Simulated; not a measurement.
# MoHO4 at 11 levels of theory: results, times and hardware

MoHO4 has 6 atoms, and is taken here with a charge of −1 and with spin multiplicity 1. A run at the CCSD(T)/def2-SVPD level (134 basis functions) took 32 s, on 4 threads of an Arm Neoverse V2, building on an earlier run. Every run below took under a minute.

Neighbour distances: Mo–O 1.72 to 1.94 Å, O–H 0.96 Å. Single points, computed with an electronic-structure code. Settings: no search from other starts; core potential; started from an earlier run. Hardware for each run: 4 threads of an Arm Neoverse V2.

| Method | Basis | Energy (hartree) | Correlation energy (hartree) | HOMO–LUMO gap (eV) | Wall time | Notes |
| --- | --- | --- | --- | --- | --- | --- |
| PBE-D4 | def2-TZVPD (209 functions) | −369.86931 | – | 4.28 | 1.9 s |  |
| revPBE-D4 | def2-TZVPD (209 functions) | −370.11560 | – | 4.18 | 1.9 s |  |
| B97M-V | def2-TZVPD (209 functions) | −370.02545 | – | 4.77 | 7.5 s |  |
| r²SCAN-D4 | def2-TZVPD (209 functions) | −370.02303 | – | 4.96 | 3.7 s |  |
| HSE06-D4 | def2-TZVPD (209 functions) | −369.75814 | – | 5.72 | 3.0 s |  |
| PBE0-D4 | def2-TZVPD (209 functions) | −369.77149 | – | 6.42 | 2.8 s |  |
| r²SCAN0-D4 | def2-TZVPD (209 functions) | −369.88028 | – | 6.99 | 4.3 s |  |
| PBE-QIDH | def2-TZVPD (209 functions) | −369.64244 | – | – | 5.5 s | 4 frozen orbitals |
| MP2 | def2-TZVPD (209 functions) | −369.37025 | −1.53625 | – | 2.8 s | 4 frozen orbitals |
| RPA@PBE | def2-TZVPD (209 functions) | −369.85963 | −2.11970 | – | 5.0 s | 4 frozen orbitals |
| CCSD(T) | def2-SVPD (134 functions) | −368.72978 | −1.27657 | – | 32 s | 4 frozen orbitals |

No ratio to PBE-D4/def2-TZVPD is drawn for the higher levels, because of different settings or a start from an earlier run.

The CCSD(T)/def2-SVPD run was launched with `dft run in.yaml --threads 4 --pin off --events-out ev --progress --plain --max-ram 3916MiB`.

Each time is the wall time of a single run on a shared host, where other jobs can slow it. The times of the program are those of a development build of December 2026. Results belong to these settings; their convergence is not shown here.
